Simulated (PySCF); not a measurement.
# The cost of calculations on C6H10

C6H10 (SMILES CC1CC2CC12) has 16 atoms, and is taken here as neutral and with spin multiplicity 1. An NMR calculation at the PBE0/pcSseg-1 level (152 basis functions) finished in 22 s in PySCF, on 1 thread of an Intel Xeon Platinum 8375C (Ice Lake). Every run below took under a minute.

Neighbour distances: C–C 1.50 to 1.55 Å, C–H 1.08 to 1.09 Å. NMR calculations with field gradients, computed with PySCF 2.14.0 (with in-house routines). Settings: density fitting. Each one ran with 1 thread of an Intel Xeon Platinum 8375C (Ice Lake).
- OLYP (def2-SVPD, 200 functions): 43 s; mean C shielding 167.6 ppm, mean H shielding 30.69 ppm, HOMO–LUMO gap 6.10 eV
- PBE0 (pcSseg-1, 152 functions; also fields on a grid): 22 s; mean C shielding 162.7 ppm, mean H shielding 30.51 ppm, HOMO–LUMO gap 9.21 eV

No ratio is drawn from the two times, since the runs differ in settings.

Times are wall-clock times, each measured once on a shared host, where other jobs can slow it. The results hold for the settings shown, and need not be converged.
